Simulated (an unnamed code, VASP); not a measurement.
LuAgO2: PBEsol and r²SCAN

The system is a crystal of composition LuAgO2. A relaxation of cell and atoms at the r²SCAN+rVV10 level (8 atoms, 6×6×6 k mesh) finished in 1.8 min in the unnamed code, on 4 threads of an Arm Neoverse V2.

Starting cell: 8 atoms, space group I-42d, edges of 6.287 Å, angles of 133.1°, 133.1° and 68.4°, 16.24 Å³ per atom. Relaxation of cell and atoms, run with the unnamed code. Further output: fields on a grid. Settings: plane waves to 500 eV with PAW; a 6×6×6 k mesh; no spin polarisation. r²SCAN+rVV10 took 1.8 min on 4 threads of an Arm Neoverse V2. Result: relaxed volume 16.41 Å³/atom, gap 0.92 eV.

The cell is the same as at the start above. Single point with forces and stress, computed with VASP 6.6.1. Settings: plane waves to 600 eV with PAW (Ag, Lu, O); a 6×6×6 k mesh; no spin polarisation; PBEsol. Result: gap 0.51 eV, pressure 0.5 GPa, largest force 0.100 eV/Å.

The r²SCAN+rVV10 run was launched with:
    dft run input.yaml --threads 4 --pin off --max-ram 4608MiB --backend cpu --events-out ev --progress --plain --runs-dir out

Times are wall-clock times, each measured once on a host shared with other jobs, which makes it rough. The unnamed code was a development build of December 2026, and later builds may differ in speed. Gaps are read on the k mesh, which can miss the band edges. Results belong to these settings; their convergence is not shown here.
